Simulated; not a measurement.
# What PBE and CCSD(T) cost for Na2Te

Na2Te has 3 atoms, and is taken here as neutral and with spin multiplicity 3, which need not be its ground state. A run at the CCSD(T)/def2-TZVPP level (114 basis functions) finished in 12 s, on 4 threads of an Arm Neoverse V2, building on an earlier run.

Neighbour distances: Na–Te 3.03 Å, Na–Na 3.31 Å. Single points, run with an electronic-structure code. Settings: unrestricted; no search from other starts. Each one ran with 4 threads of an Arm Neoverse V2.

| Method | Basis | Energy (hartree) | Correlation energy (hartree) | Wall time | Notes |
| --- | --- | --- | --- | --- | --- |
| BLYP-D4 | def2-TZVP (114 functions) | −592.59488 | – | 2.1 s | core potential; started from an earlier run |
| PBE-D4 | def2-TZVP (114 functions) | −592.40456 | – | 1.9 s | core potential; started from an earlier run |
| B97M-V | def2-TZVP (114 functions) | −592.54739 | – | 8.0 s | core potential; started from an earlier run |
| r²SCAN-D4 | def2-TZVP (114 functions) | −592.68765 | – | 4.8 s | core potential; started from an earlier run |
| HF | STO-3G (45 functions) | −6866.68861 | – | 0.25 s |  |
| B3LYP-D4 | def2-TZVP (114 functions) | −592.76251 | – | 2.3 s | core potential; started from an earlier run |
| r²SCAN0-D4 | def2-TZVP (114 functions) | −592.64897 | – | 9.0 s | core potential; started from an earlier run |
| ωB97M-V | def2-TZVP (114 functions) | −592.57776 | – | 20 s | core potential; started from an earlier run |
| MP2 | def2-TZVP (114 functions) | −591.54817 | −0.77201 | 1.2 s | 6 frozen orbitals; core potential; started from an earlier run |
| RPA@PBE | def2-TZVP (114 functions) | −591.82749 | −1.07487 | 3.0 s | 6 frozen orbitals; core potential; started from an earlier run |
| CCSD(T) | def2-TZVPP (114 functions) | −591.55512 | −0.77896 | 12 s | 6 frozen orbitals; core potential; started from an earlier run |

No ratio to PBE-D4/def2-TZVP is drawn for the higher levels, because of different settings or a start from an earlier run.

The CCSD(T)/def2-TZVPP run was launched with `dft run in.yaml --threads 4 --pin off --events-out ev --progress --plain --max-ram 3916MiB`.

Each time is the wall time of a single run on a shared host, where other jobs can slow it. The times of the program are those of a development build of December 2026. The results hold for the settings shown, and need not be converged.
